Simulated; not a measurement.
Timings for CH8AlFN2: HF and r²SCAN

CH8AlFN2 has 13 atoms, and is taken here as neutral and with spin multiplicity 1. A run at the r²SCAN-D4/def2-SVP level (114 basis functions) finished in 2.8 s, on 2 threads of an Arm Neoverse V1. Every run below took under ten seconds.

Neighbour distances include: Al–F 1.67 Å, Al–N 2.15 to 2.39 Å, C–N 1.44 to 1.45 Å, Al–H 1.55 Å. Single points, computed with an electronic-structure code. Each one ran with 2 threads of an Arm Neoverse V1.

Method     Basis                     Energy (hartree)  Wall time  Notes
r²SCAN-D4  def2-SVP (114 functions)  −494.34748        2.8 s      no search from other starts
HF         STO-3G (37 functions)     −486.61507        0.49 s

No cost ratio is given, since the runs differ in settings.

The r²SCAN-D4/def2-SVP run was launched with:
    dft run input.yaml --threads 2 --pin off --max-ram 4350MiB --events-out events.jsonl --progress --plain --runs-dir runs

Each time is the wall time of a single run on a shared host, where other jobs can slow it. The program was a development build of December 2026, and later builds may differ in speed. Unless noted, its times include a search for a lower state from other starts. Results belong to these settings; their convergence is not shown here.
